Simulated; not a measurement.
Ti2O2: results and run times by method

Ti2O2 has 4 atoms, and is taken here with a charge of +1 and with spin multiplicity 2. A run at the CCSD(T)/def2-TZVP level (152 basis functions) took 4.7 min, on 4 threads of an Arm Neoverse N1, building on an earlier run. Every run below took under five minutes.

Neighbour distances: Ti–Ti 2.68 Å, Ti–O 1.74 to 1.90 Å. Single points, computed with an electronic-structure code. Settings: unrestricted; no search from other starts. Each one ran with 4 threads of an Arm Neoverse N1.

Method     Basis                      Energy (hartree)  Correlation energy (hartree)  Wall time  Notes
BLYP-D4    def2-TZVP (152 functions)  −1849.38107       –                             13 s       started from an earlier run
PBE-D4     def2-TZVP (152 functions)  −1848.73427       –                             12 s       started from an earlier run
r²SCAN-D4  def2-TZVP (152 functions)  −1849.19312       –                             30 s       started from an earlier run
HF         6-31G (72 functions)       −1846.27795       –                             4.4 s
BHLYP-D4   def2-TZVP (152 functions)  −1849.17467       –                             27 s       started from an earlier run
HSE06-D4   def2-TZVP (152 functions)  −1848.72648       –                             20 s       started from an earlier run
ωB97M-V    def2-TZVP (152 functions)  −1849.15249       –                             85 s       started from an earlier run
RPA@PBE    def2-TZVP (152 functions)  −1848.09668       −1.71691                      11 s       12 frozen orbitals; started from an earlier run
CCSD(T)    def2-TZVP (152 functions)  −1847.68610       −1.14119                      4.7 min    12 frozen orbitals; started from an earlier run

No ratio to PBE-D4/def2-TZVP is drawn for the higher levels, because of different settings or a start from an earlier run. ⟨S²⟩ of the unrestricted determinant reaches 1.76, against 0.75 for a pure spin state. The T1 diagnostic reaches 0.047, so coupled cluster is less dependable here than usual.

The CCSD(T)/def2-TZVP run was launched with:
    dft run in.yaml --threads 4 --pin off --events-out ev --progress --plain --max-ram 3916MiB

Each time is the wall time of a single run on a shared host, where other jobs can slow it. The program was a development build of December 2026, and later builds may differ in speed. The results hold for the settings shown, and need not be converged.
